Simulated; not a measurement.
What PBE and PBE0 cost for Ru6

Ru6 has 6 atoms, and is taken here with a charge of −1 and with spin multiplicity 2. A run at the PBE0-D4/def2-TZVPD level (240 basis functions) took 2.3 min, on 4 threads of an Arm Neoverse V2, building on an earlier run. Every run below took under five minutes.

Neighbour distances: Ru–Ru 2.36 to 3.50 Å. Single points, run with an electronic-structure code. Settings: def2-TZVPD (240 functions); unrestricted; no search from other starts; core potential; started from an earlier run. Hardware for each run: 4 threads of an Arm Neoverse V2.

Method     Energy (hartree)  Wall time  Notes
PBE-D4     −569.76812        49 s       also forces
r²SCAN-D4  −569.76687        2.0 min
PBE0-D4    −569.34383        2.3 min

No ratio to PBE-D4 is drawn for r²SCAN-D4 or PBE0-D4, since the runs differ in settings. ⟨S²⟩ of the unrestricted determinant reaches 6.75, against 0.75 for a pure spin state.

The PBE0-D4 run was launched with:
    dft run in.yaml --threads 4 --pin off --events-out ev --progress --plain --max-ram 4787MiB

Each time is the wall time of a single run on a shared host, where other jobs can slow it. The times of the program are those of a development build of December 2026. Results belong to these settings; their convergence is not shown here.
